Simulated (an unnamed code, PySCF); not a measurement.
# The cost of calculations on C6H8S

C6H8S (SMILES C=CCC(=S)C=C) has 15 atoms, and is taken here as neutral and with spin multiplicity 1. A TDDFT calculation at the PBE0/def2-SVPD level (211 basis functions) finished in PySCF.

Neighbour distances: C–S 1.64 Å, C–C 1.32 to 1.50 Å, C–H 1.08 to 1.09 Å. Single points, run with the unnamed code. Hardware for each run: 4 threads of an Arm Neoverse V1.
- r²SCAN-D4 (def2-SVP, 142 functions; no search from other starts): 2.0 s; energy −631.11170 hartree
- HF (STO-3G, 47 functions): 0.20 s; energy −622.13033 hartree

No ratio is drawn from the two times, since the runs differ in settings.

Neighbour distances: C–S 1.64 Å, C–C 1.32 to 1.50 Å, C–H 1.08 to 1.09 Å. TDDFT calculation with polarisability, computed with PySCF 2.14.0 (with in-house routines). Settings: def2-SVPD (211 functions); density fitting; PBE0 (6 singlets and 2 triplets). Result: lowest singlet excitation 2.10 eV, HOMO–LUMO gap 3.69 eV.

The r²SCAN-D4/def2-SVP run was launched with `dft run input.yaml --threads 4 --pin off --max-ram 7830MiB --events-out events.jsonl --progress --plain --runs-dir runs`.

Times are wall-clock times, each measured once on a shared host, where other jobs can slow it. The times of the unnamed code are those of a development build of December 2026. Unless noted, its times include a search for a lower state from other starts. The results hold for the settings shown, and need not be converged.
